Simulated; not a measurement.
# RuIn3 at 4 levels of theory: results, times and hardware

The system is a crystal of composition RuIn3. A run at the HSE06 level (16 atoms, 2×2×2 k mesh) finished in 80 s, on one NVIDIA H100 GPU and 2 threads of an AMD EPYC 7R13 (Zen 3).

Cell: 16 atoms, space group P4_2/mnm, edges of 7.022, 7.022 and 7.299 Å, angles of 90°, 22.49 Å³ per atom. Single points with forces, stress and bands on a path, computed with an electronic-structure code. Settings: no spin polarisation. Each one ran with one NVIDIA H100 GPU and 2 threads of an AMD EPYC 7R13 (Zen 3).
- PBE (plane waves to 420 eV with PAW; 4×4×4 mesh): 25 s; gap 0.41 eV, pressure 2.6 GPa, largest force 0.122 eV/Å
- r²SCAN (plane waves to 500 eV with PAW; 4×4×4 mesh): 4.6 s; gap 0.54 eV, pressure 0.0 GPa, largest force 0.002 eV/Å
- HSE06 (plane waves to 420 eV with PAW; 2×2×2 mesh): 80 s; gap 0.76 eV, pressure −0.6 GPa, largest force 0.021 eV/Å
- PBE0 (plane waves to 420 eV with PAW; 2×2×2 mesh; also fields on a grid): 1.8 min; gap 1.38 eV, pressure −0.7 GPa, largest force 0.031 eV/Å

No ratio to PBE is drawn for r²SCAN, HSE06 or PBE0, since the runs differ in settings.

Starting cell: 16 atoms, space group P4_2/mnm, edges of 7.088, 7.088 and 7.364 Å, angles of 90°, 23.12 Å³ per atom. Relaxation of cell and atoms, run with an electronic-structure code. Further output: fields on a grid. Settings: plane waves to 500 eV with PAW; a 4×4×4 k mesh; no spin polarisation. r²SCAN took 17 s on one NVIDIA H100 GPU and 2 threads of an AMD EPYC 7R13 (Zen 3). Result: relaxed volume 22.49 Å³/atom, gap 0.54 eV.

Times are wall-clock times, each measured once on a shared host, where other jobs can slow it. Other jobs may have used the GPU too. The program was a development build of December 2026, and later builds may differ in speed. Gaps are read on the k mesh, which can miss the band edges. The results hold for the settings shown, and need not be converged.
